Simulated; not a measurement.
# Timings for Mg4Te3Se: PBE, HSE06 and more

The system is a crystal of composition Mg4Te3Se. A run at the HSE06 level (8 atoms, 4×4×2 k mesh) took 2.2 min, on 4 threads of an Arm Neoverse V2. Every run below took under five minutes.

Cell: 8 atoms, space group P-4m2, edges of 4.490, 4.490 and 12.605 Å, angles of 90°, 31.76 Å³ per atom. Single points with forces, stress and bands on a path, computed with an electronic-structure code. Settings: no spin polarisation. Hardware for each run: 4 threads of an Arm Neoverse V2.
- PBE (plane waves to 420 eV with PAW; 6×6×2 mesh): 20 s; gap 2.20 eV, pressure 0.8 GPa, largest force 0.005 eV/Å
- r²SCAN (plane waves to 500 eV with PAW; 6×6×2 mesh; also fields on a grid): 18 s; gap 2.80 eV, pressure 0.0 GPa, largest force 0.002 eV/Å
- HSE06 (plane waves to 420 eV with PAW; 4×4×2 mesh; also fields on a grid): 2.2 min; gap 3.03 eV, pressure 0.0 GPa, largest force 0.015 eV/Å
- PBE0 (plane waves to 420 eV with PAW; 4×4×2 mesh; also fields on a grid): 2.4 min; gap 3.68 eV, pressure 0.0 GPa, largest force 0.014 eV/Å

No ratio to PBE is drawn for r²SCAN, HSE06 or PBE0, since the runs differ in settings.

Starting cell: 8 atoms, space group P-4m2, edges of 4.520, 4.520 and 12.699 Å, angles of 90°, 32.43 Å³ per atom. Relaxation of cell and atoms, run with an electronic-structure code. Settings: plane waves to 500 eV with PAW; a 6×6×2 k mesh; no spin polarisation. r²SCAN took 53 s on 4 threads of an Arm Neoverse V2. Result: relaxed volume 31.76 Å³/atom, gap 2.80 eV.

The HSE06 run was launched with `dft run input.yaml --threads 4 --pin off --max-ram 5529MiB --backend cpu --events-out ev --progress --plain --runs-dir out`.

Each time is the wall time of a single run on a shared host, where other jobs can slow it. The program was a development build of December 2026, and later builds may differ in speed. Gaps are read on the k mesh, which can miss the band edges. Results belong to these settings; their convergence is not shown here.
